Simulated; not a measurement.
# C2H4Al2F at 2 levels of theory: results, times and hardware

C2H4Al2F has 9 atoms, and is taken here as neutral and with spin multiplicity 2. A run at the r²SCAN-D4/def2-SVP level (98 basis functions) took 4.2 s, on 2 threads of an Arm Neoverse V1.

Neighbour distances include: Al–Al 2.64 Å, Al–F 1.80 to 1.83 Å, Al–C 2.09 to 2.24 Å, C–C 1.23 Å. Single points, computed with an electronic-structure code. Settings: unrestricted. Each one ran with 2 threads of an Arm Neoverse V1.
- r²SCAN-D4 (def2-SVP, 98 functions; no search from other starts): 4.2 s; energy −662.85328 hartree
- HF (STO-3G, 37 functions): 0.24 s; energy −653.14747 hartree

No cost ratio is given, since the runs differ in settings. ⟨S²⟩ of the unrestricted determinant reaches 1.09, against 0.75 for a pure spin state.

The r²SCAN-D4/def2-SVP run was launched with `dft run input.yaml --threads 2 --pin off --max-ram 4350MiB --events-out events.jsonl --progress --plain --runs-dir runs`.

Times are wall-clock times, each measured once on a host shared with other jobs, which makes it rough. The times of the program are those of a development build of December 2026. Unless noted, its times include a search for a lower state from other starts. The results hold for the settings shown, and need not be converged.
